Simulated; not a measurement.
# What PBE and HSE06 cost for Al15CN16

The system is a supercell of composition Al15CN16 with a charge of −1 per cell. A run at the HSE06 level (32 atoms, 1×1×1 shifted k mesh) needed 18 s, on one NVIDIA H100 GPU and 2 threads of an AMD EPYC 7R13 (Zen 3), building on an earlier run. Every run below took under a minute.

Cell: 32 atoms, edges of 6.260, 6.260 and 10.036 Å, angles of 90°, 90° and 120°, 10.65 Å³ per atom. Single points with forces, run with an electronic-structure code. Settings: a 1×1×1 shifted k mesh; no spin polarisation. Each run used one NVIDIA H100 GPU and 2 threads of an AMD EPYC 7R13 (Zen 3).

| Method | Basis | Gap (eV) | Largest force (eV/Å) | Wall time | Notes |
| --- | --- | --- | --- | --- | --- |
| LDA | PAW, 420 eV | 2.28 | 0.576 | 13 s |  |
| PBE | PAW, 550 eV | 2.40 | 0.039 | 26 s |  |
| r²SCAN | PAW, 500 eV | 2.83 | 0.411 | 13 s |  |
| HSE06 | PAW, 420 eV | 3.51 | 0.241 | 18 s | started from an earlier run; also populations and analysis of states |

No ratio to PBE is drawn for r²SCAN or HSE06, since the runs differ in settings. From LDA to HSE06 the gap goes from 2.28 to 3.51 eV.

Each time is the wall time of a single run on a host shared with other jobs, which makes it rough. Other jobs may have used the GPU too. The times of the program are those of a development build of December 2026. Gaps lie between the cell's highest filled and lowest empty level on the k mesh. The 1×1×1 mesh is coarse, and a denser one would cost more. The results hold for the settings shown, and need not be converged.
